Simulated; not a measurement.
# CH4GaSi at 2 levels of theory: results, times and hardware

CH4GaSi (SMILES C=[Si]=[Ga-3].[H+].[H+]) has 7 atoms, and is taken here with a charge of −1 and with spin multiplicity 1. A run at the r²SCAN-D4/def2-SVPD level (114 basis functions) took 2.2 s, on 2 threads of an Arm Neoverse V1. Every run below took under ten seconds.

Neighbour distances: Ga–Si 2.61 Å, Si–C 1.77 Å, C–H 1.08 Å. No bond of normal length joins CH2GaSi, H and H, which come within 2.25 Å. Single points, run with an electronic-structure code. Each run used 2 threads of an Arm Neoverse V1.

| Method | Basis | Energy (hartree) | Wall time | Notes |
| --- | --- | --- | --- | --- |
| r²SCAN-D4 | def2-SVPD (114 functions) | −2254.32391 | 2.2 s | no search from other starts |
| HF | STO-3G (36 functions) | −2225.71521 | 0.40 s |  |

No cost ratio is given, since the runs differ in settings.

The r²SCAN-D4/def2-SVPD run was launched with `dft run input.yaml --threads 2 --pin off --max-ram 4350MiB --events-out events.jsonl --progress --plain --runs-dir runs`.

Times are wall-clock times, each measured once on a shared host, where other jobs can slow it. The times of the program are those of a development build of December 2026. Unless noted, its times include a search for a lower state from other starts. The results hold for the settings shown, and need not be converged.
